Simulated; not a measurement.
Timings for RbCu3S2: PBE, PBE0 and more

The system is a crystal of composition RbCu3S2. A run at the PBE0 level (12 atoms, 4×4×2 k mesh) finished in 2.2 min, on 4 threads of an Intel Xeon Platinum 8488C (Sapphire Rapids).

Starting cell: 12 atoms, space group C2/m, edges of 3.970, 7.721 and 8.426 Å, angles of 68.6°, 90° and 104.9°, 19.25 Å³ per atom. Relaxations of cell and atoms, computed with an electronic-structure code. Settings: a 2×2×2 k mesh; no spin polarisation. Each one ran with 4 threads of an Intel Xeon Platinum 8488C (Sapphire Rapids).

Method  Basis        Relaxed volume (Å³/atom)  Gap (eV)  Wall time
PBE     PAW, 420 eV  19.30                     0.53      14 s
PBEsol  PAW, 420 eV  17.98                     0.56      15 s
r²SCAN  PAW, 500 eV  18.71                     0.91      44 s

No ratio to PBE is drawn for r²SCAN, since the runs differ in settings.

Another cell: 12 atoms, space group C2/m, edges of 3.958, 7.512 and 8.455 Å, angles of 68.6°, 90° and 105.3°, 18.71 Å³ per atom. Single point with forces, stress, DOS, Bader charges, populations and fields on a grid, run with an electronic-structure code. Settings: plane waves to 420 eV with PAW; a 4×4×2 k mesh; no spin polarisation. PBE0 took 2.2 min on 4 threads of an Intel Xeon Platinum 8488C (Sapphire Rapids). Result: gap 2.38 eV, pressure 1.4 GPa, largest force 0.420 eV/Å.

The PBE0 run was launched with:
    dft run input.yaml --threads 4 --pin off --max-ram 10240MiB --backend cpu --events-out ev --progress --plain --runs-dir out

Each time is the wall time of a single run on a host shared with other jobs, which makes it rough. The program was a development build of December 2026, and later builds may differ in speed. Gaps are read on the k mesh, which can miss the band edges. The 2×2×2 mesh is coarse, and a denser one would cost more. The results hold for the settings shown, and need not be converged.
